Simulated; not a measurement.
# What PBEsol and r²SCAN cost for In3Ga5N8

The system is a periodic cell of composition In3Ga5N8. A run at the r²SCAN level (96 atoms, 1×1×1 shifted k mesh) needed 11 s, on one NVIDIA H100 GPU and 4 threads of an AMD EPYC 7R13 (Zen 3). Every run below took under a minute.

Cell: 96 atoms, space group P1, edges of 9.944, 11.481 and 10.759 Å, angles of 90°, 12.79 Å³ per atom. Single point with forces, populations and analysis of states, run with an electronic-structure code. Settings: plane waves to 500 eV with PAW; a 1×1×1 shifted k mesh; no spin polarisation; symmetry off. r²SCAN took 11 s on one NVIDIA H100 GPU and 4 threads of an AMD EPYC 7R13 (Zen 3). Result: gap 2.39 eV, largest force 0.072 eV/Å.

Starting cell: 96 atoms, space group P1, edges of 9.952, 11.492 and 10.773 Å, angles of 90°, 12.83 Å³ per atom. Relaxation of the atoms and part of the cell, computed with an electronic-structure code. Further output: populations. Settings: plane waves to 420 eV with PAW; a 1×1×1 shifted k mesh; no spin polarisation; symmetry off. PBEsol took 19 s on one NVIDIA H100 GPU and 4 threads of an AMD EPYC 7R13 (Zen 3). Result: relaxed volume 12.79 Å³/atom, gap 2.03 eV.

The r²SCAN run was launched with `dft run in.yaml --threads 4 --pin off --max-ram 42750MiB --runs-dir r --events-out ev --progress --plain --backend cuda --devices 0, --max-vram 37GiB`.

Times are wall-clock times, each measured once on a host shared with other jobs, which makes it rough. Other jobs may have used the GPU too. The program was a development build of December 2026, and later builds may differ in speed. Gaps are read on the k mesh, which can miss the band edges. Results belong to these settings; their convergence is not shown here.
